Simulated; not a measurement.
# What r²SCAN and CCSD(T) cost for C6H8OS

C6H8OS (SMILES COc1cscc1C) has 16 atoms, and is taken here as neutral and with spin multiplicity 1. A run at the CCSD(T)/def2-SVP level (156 basis functions) needed 2.2 min, on 2 threads of an Arm Neoverse V1. Every run below took under five minutes.

Neighbour distances: C–S 1.73 to 1.74 Å, C–O 1.36 to 1.41 Å, C–C 1.38 to 1.50 Å, C–H 1.09 to 1.11 Å. Single points, run with an electronic-structure code. Each one ran with 2 threads of an Arm Neoverse V1.
- MP2 (def2-TZVPP, 371 functions; 12 frozen orbitals): 35 s; energy −705.74769 hartree, correlation energy −1.39497 hartree
- CCSD(T) (def2-SVP, 156 functions; 12 frozen orbitals): 2.2 min; energy −705.09970 hartree, correlation energy −1.23204 hartree

No cost ratio is given, since the runs differ in settings.

Another geometry was used too. Neighbour distances: C–S 1.72 Å, C–O 1.36 to 1.41 Å, C–C 1.35 to 1.49 Å, C–H 1.07 to 1.10 Å. Single point, computed with an electronic-structure code. Settings: def2-SVP (156 functions); no search from other starts. r²SCAN-D4 took 5.7 s on 2 threads of an Arm Neoverse V1. Result: energy −706.29477 hartree, HOMO–LUMO gap 4.65 eV.

The CCSD(T)/def2-SVP run was launched with `dft run input.yaml --threads 2 --pin off --max-ram 5220MiB --events-out events.jsonl --progress --plain --runs-dir runs`.

Times are wall-clock times, each measured once on a host shared with other jobs, which makes it rough. The program was a development build of December 2026, and later builds may differ in speed. Unless noted, its times include a search for a lower state from other starts. The results hold for the settings shown, and need not be converged.
